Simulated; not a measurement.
# Timings for PbSi2: PBEsol and r²SCAN

The system is a crystal of composition PbSi2. A relaxation of cell and atoms at the r²SCAN level (3 atoms, 14×14×6 k mesh) finished in 3.3 min, on 1 thread of an Arm Neoverse V1. Every run below took under five minutes.

Starting cell: 3 atoms, space group P4/mmm, edges of 2.951, 2.951 and 7.671 Å, angles of 90°, 22.26 Å³ per atom. Relaxation of cell and atoms, run with an electronic-structure code. Settings: plane waves to 500 eV with PAW; a 14×14×6 k mesh; no spin polarisation. r²SCAN took 3.3 min on 1 thread of an Arm Neoverse V1. Result: relaxed volume 22.37 Å³/atom, no gap.

Starting cell: 3 atoms, space group P4/mmm, edges of 2.746, 2.746 and 5.239 Å, angles of 90°, 13.17 Å³ per atom. Relaxation of cell and atoms, computed with an electronic-structure code. Settings: plane waves to 420 eV with PAW; an 8×8×4 k mesh; no spin polarisation. PBEsol took 18 s on 1 thread of an AMD EPYC 9R45 (Zen 5). Result: relaxed volume 21.51 Å³/atom, no gap.

The r²SCAN run was launched with `dft run input.yaml --threads 1 --pin off --max-ram 2560MiB --backend cpu --events-out ev --progress --plain --runs-dir out`.

Each time is the wall time of a single run on a shared host, where other jobs can slow it. The times of the program are those of a development build of December 2026. Results belong to these settings; their convergence is not shown here.
